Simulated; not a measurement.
# The cost of calculations on Ga3AlN4

The system is a crystal of composition Ga3AlN4. A run at the HSE06 level (8 atoms, 4×4×4 k mesh) finished in 95 s, on one NVIDIA H100 GPU and 2 threads of an AMD EPYC 7R13 (Zen 3).

Cell: 8 atoms, space group Pm, edges of 5.139, 3.163 and 5.477 Å, angles of 90°, 11.13 Å³ per atom. Single points with forces, stress and bands on a path, run with an electronic-structure code. Settings: no spin polarisation.
- PBE (plane waves to 420 eV with PAW; 6×8×6 mesh; also fields on a grid): 20 s on 2 threads of an AMD EPYC 7R13 (Zen 3); gap 2.43 eV, pressure 5.8 GPa, largest force 0.083 eV/Å
- r²SCAN (plane waves to 500 eV with PAW; 6×8×6 mesh): 27 s on 2 threads of an AMD EPYC 7R13 (Zen 3); gap 2.89 eV, pressure 0.0 GPa, largest force 0.001 eV/Å
- HSE06 (plane waves to 420 eV with PAW; 4×4×4 mesh): 95 s on one NVIDIA H100 GPU and 2 threads of an AMD EPYC 7R13 (Zen 3); gap 3.73 eV, pressure −0.2 GPa, largest force 0.045 eV/Å
- PBE0 (plane waves to 420 eV with PAW; 4×4×4 mesh): 68 s on one NVIDIA H100 GPU and 2 threads of an AMD EPYC 7R13 (Zen 3); gap 4.44 eV, pressure −0.3 GPa, largest force 0.045 eV/Å

No ratio to PBE is drawn for r²SCAN, HSE06 or PBE0, since the runs differ in hardware or settings.

Starting cell: 8 atoms, space group Pm, edges of 5.193, 3.195 and 5.532 Å, angles of 90°, 11.48 Å³ per atom. Relaxation of cell and atoms, computed with an electronic-structure code. Settings: plane waves to 500 eV with PAW; a 4×8×4 k mesh; no spin polarisation. r²SCAN took 52 s on 2 threads of an AMD EPYC 7R13 (Zen 3). Result: relaxed volume 11.13 Å³/atom, gap 2.89 eV.

The r²SCAN (relaxation) run was launched with `dft run input.yaml --threads 2 --pin off --max-ram 29491MiB --backend cpu --events-out ev --progress --plain --runs-dir out`.

Each time is the wall time of a single run on a shared host, where other jobs can slow it. Other jobs may have used the GPU too. The times of the program are those of a development build of December 2026. Gaps are read on the k mesh, which can miss the band edges. Results belong to these settings; their convergence is not shown here.
